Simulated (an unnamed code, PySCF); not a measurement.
# Timings for C4H4FOP: r²SCAN, CCSD(T) and more

C4H4FOP (SMILES Cc1oc(F)cp1) has 11 atoms, and is taken here as neutral and with spin multiplicity 1. A run at the CCSD(T)/def2-SVP level (122 basis functions) finished in 33 s in the unnamed code, on 2 threads of an Arm Neoverse V1.

Neighbour distances include: C–P 1.72 to 1.79 Å, C–F 1.31 Å, C–O 1.34 to 1.37 Å, C–C 1.35 to 1.48 Å. Single points, computed with the unnamed code. Hardware for each run: 2 threads of an Arm Neoverse V1.

| Method | Basis | Energy (hartree) | Correlation energy (hartree) | Wall time | Notes |
| --- | --- | --- | --- | --- | --- |
| MP2 | def2-TZVPP (284 functions) | −670.20699 | −1.26498 | 15 s | 11 frozen orbitals |
| CCSD(T) | def2-SVP (122 functions) | −669.52094 | −1.08535 | 33 s | 11 frozen orbitals |

No ratio is drawn from the two times, since the runs differ in settings.

Another geometry was used too. Neighbour distances include: C–P 1.72 to 1.77 Å, C–F 1.33 Å, C–O 1.33 to 1.35 Å, C–C 1.35 to 1.49 Å. NMR calculation with field gradients, computed with PySCF 2.14.0 (with in-house routines). Settings: pcSseg-1 (146 functions); density fitting; PBE0. Result: mean C shielding 64.7 ppm, mean H shielding 28.16 ppm, HOMO–LUMO gap 5.70 eV.

Neighbour distances include: C–P 1.72 to 1.77 Å, C–F 1.33 Å, C–O 1.33 to 1.35 Å, C–C 1.35 to 1.49 Å. Single point, run with the unnamed code. Settings: def2-SVP (122 functions); no search from other starts. r²SCAN-D4 took 3.0 s on 2 threads of an Arm Neoverse V1. Result: energy −670.67575 hartree.

The CCSD(T)/def2-SVP run was launched with `dft run input.yaml --threads 2 --pin off --max-ram 4350MiB --events-out events.jsonl --progress --plain --runs-dir runs`.

Times are wall-clock times, each measured once on a shared host, where other jobs can slow it. The times of the unnamed code are those of a development build of December 2026. Unless noted, its times include a search for a lower state from other starts. The results hold for the settings shown, and need not be converged.
